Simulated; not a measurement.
The cost of calculations on CH7FSi3

CH7FSi3 (SMILES FC1[SiH2][SiH2][SiH2]1) has 12 atoms, and is taken here as neutral and with spin multiplicity 1. A run at the CCSD(T)/def2-TZVPP level (286 basis functions) finished in 2.0 min, on 4 threads of an Intel Xeon at 2.6 GHz.

Neighbour distances include: Si–Si 2.35 Å, Si–C 1.92 Å, C–F 1.41 Å, Si–H 1.49 Å. Single points, computed with an electronic-structure code. Each one ran with 4 threads of an Intel Xeon at 2.6 GHz.

Method     Basis                       Energy (hartree)  Correlation energy (hartree)  HOMO–LUMO gap (eV)  Dipole (D)  Wall time  Notes
PBE-D4     def2-TZVPP (286 functions)  −1010.09811       –                             4.72                1.16        2.7 s      also forces
r²SCAN-D4  def2-TZVPP (286 functions)  −1010.54619       –                             5.15                1.24        4.4 s      also forces
PBE0-D4    def2-TZVPP (286 functions)  −1010.18943       –                             6.61                –           3.2 s
ωB97M-V    def2-TZVPP (286 functions)  −1010.56723       –                             10.44               1.34        11 s       also forces
ωB97X-V    def2-TZVPP (286 functions)  −1010.50972       –                             10.93               –           8.0 s
B2PLYP     def2-TZVPP (286 functions)  −1010.22717       –                             –                   –           6.5 s      17 frozen orbitals
MP2        def2-QZVPP (534 functions)  −1009.10404       −0.84439                      –                   –           22 s       17 frozen orbitals
CCSD(T)    def2-TZVPP (286 functions)  −1009.10488       −0.87755                      –                   –           2.0 min    17 frozen orbitals

With matching settings and hardware, r²SCAN-D4/def2-TZVPP took about 1.6 times as long as PBE-D4/def2-TZVPP, and ωB97M-V/def2-TZVPP about 4.1 times. No ratio to PBE-D4/def2-TZVPP is drawn for the other higher levels, since the runs differ in settings.

The CCSD(T)/def2-TZVPP run was launched with:
    dft run in.yaml --threads 4 --pin off --events-out ev --progress --plain --max-ram 10444MiB

Each time is the wall time of a single run on a host shared with other jobs, which makes it rough. The times of the program are those of a development build of December 2026. Unless noted, its times include a search for a lower state from other starts. Results belong to these settings; their convergence is not shown here.
